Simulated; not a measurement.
# The cost of calculations on CaTe2

CaTe2 has 3 atoms, and is taken here with a charge of +1 and with spin multiplicity 2. A run at the CCSD(T)/def2-TZVPP level (136 basis functions) needed 42 s, on 4 threads of an Intel Xeon at 2.7 GHz, building on an earlier run. Every run below took under a minute.

Neighbour distances: Te–Te 2.84 Å, Ca–Te 2.82 Å. Single points, computed with an electronic-structure code. Settings: unrestricted; no search from other starts; core potential; started from an earlier run. Each run used 4 threads of an Intel Xeon at 2.7 GHz.

| Method | Basis | Energy (hartree) | Correlation energy (hartree) | Wall time | Notes |
| --- | --- | --- | --- | --- | --- |
| PBE-D4 | def2-TZVP (136 functions) | −1213.27705 | – | 2.0 s |  |
| r²SCAN-D4 | def2-TZVP (136 functions) | −1213.68032 | – | 4.3 s |  |
| PBE0-D4 | def2-TZVP (136 functions) | −1213.35210 | – | 3.2 s |  |
| CCSD(T) | def2-TZVPP (136 functions) | −1211.73560 | −1.08281 | 42 s | 13 frozen orbitals |

No ratio to PBE-D4/def2-TZVP is drawn for r²SCAN-D4/def2-TZVP, PBE0-D4/def2-TZVP or CCSD(T)/def2-TZVPP, because of different settings or a start from an earlier run.

The CCSD(T)/def2-TZVPP run was launched with `dft run in.yaml --threads 4 --pin off --events-out ev --progress --plain --max-ram 3916MiB`.

Each time is the wall time of a single run on a host shared with other jobs, which makes it rough. The times of the program are those of a development build of December 2026. The results hold for the settings shown, and need not be converged.
